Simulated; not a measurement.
# Timings for CH7BGaN: HF and r²SCAN

CH7BGaN (SMILES [BH3-][NH+](C)[Ga]) has 11 atoms, and is taken here as neutral and with spin multiplicity 1. A run at the r²SCAN-D4/def2-SVP level (109 basis functions) took 1.1 s, on 2 threads of an Intel Xeon 6975P-C (Granite Rapids).

Neighbour distances include: Ga–N 2.13 Å, C–N 1.46 Å, B–N 1.60 Å, N–H 1.02 Å. Single points, run with an electronic-structure code. Each run used 2 threads of an Intel Xeon 6975P-C (Granite Rapids).
- r²SCAN-D4 (def2-SVP, 109 functions; no search from other starts): 1.1 s; energy −2046.36505 hartree, HOMO–LUMO gap 4.01 eV
- HF (STO-3G, 40 functions): 0.60 s; energy −2020.43994 hartree

No ratio is drawn from the two times, since the runs differ in settings.

The r²SCAN-D4/def2-SVP run was launched with `dft run input.yaml --threads 2 --pin off --max-ram 4350MiB --events-out events.jsonl --progress --plain --runs-dir runs`.

Times are wall-clock times, each measured once on a host shared with other jobs, which makes it rough. The times of the program are those of a development build of December 2026. Unless noted, its times include a search for a lower state from other starts. Results belong to these settings; their convergence is not shown here.
